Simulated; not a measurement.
# What HF and r²SCAN cost for GaB2SiH4Cl

GaB2SiH4Cl (SMILES [Cl][GaH][SiH]1BB1) has 9 atoms, and is taken here as neutral and with spin multiplicity 1. A run at the r²SCAN-D4/def2-SVP level (116 basis functions) needed 2.5 s, on 2 threads of an Intel Xeon Platinum 8259CL (Cascade Lake).

Neighbour distances include: Ga–Cl 2.11 Å, Ga–Si 2.44 Å, B–Si 1.99 to 2.02 Å, B–B 1.49 Å. Single points, computed with an electronic-structure code. Each one ran with 2 threads of an Intel Xeon Platinum 8259CL (Cascade Lake).

| Method | Basis | Energy (hartree) | HOMO–LUMO gap (eV) | Wall time | Notes |
| --- | --- | --- | --- | --- | --- |
| r²SCAN-D4 | def2-SVP (116 functions) | −2725.99620 | 3.22 | 2.5 s | no search from other starts |
| HF | STO-3G (50 functions) | −2692.04588 | – | 0.81 s |  |

No ratio is drawn from the two times, since the runs differ in settings.

The r²SCAN-D4/def2-SVP run was launched with `dft run input.yaml --threads 2 --pin off --max-ram 4350MiB --events-out events.jsonl --progress --plain --runs-dir runs`.

Each time is the wall time of a single run on a shared host, where other jobs can slow it. The times of the program are those of a development build of December 2026. Unless noted, its times include a search for a lower state from other starts. Results belong to these settings; their convergence is not shown here.
